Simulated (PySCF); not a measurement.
How long does PBE0 take for C7H10S?

C7H10S (SMILES CC(=S)C1C2CCC21) has 18 atoms, and is taken here as neutral and with spin multiplicity 1. An NMR calculation at the PBE0/pcSseg-1 level (193 basis functions) finished in 30 s in PySCF, on 1 thread of an Arm Neoverse V2.

Neighbour distances: C–S 1.64 Å, C–C 1.45 to 1.54 Å, C–H 1.08 to 1.09 Å. NMR calculations, run with PySCF 2.14.0 (with in-house routines). Settings: density fitting. Hardware for each run: 1 thread of an Arm Neoverse V2.

Method  Basis                     Mean C shielding (ppm)  Mean H shielding (ppm)  HOMO–LUMO gap (eV)  Wall time  Notes
revPBE  IGLO-II (249 functions)   110.7                   29.62                   2.27                45 s
PBE0    pcSseg-1 (193 functions)  112.0                   29.27                   4.36                30 s       also field gradients and a triplet excitation

No cost ratio is given, since the runs differ in settings.

Each time is the wall time of a single run on a shared host, where other jobs can slow it. Results belong to these settings; their convergence is not shown here.
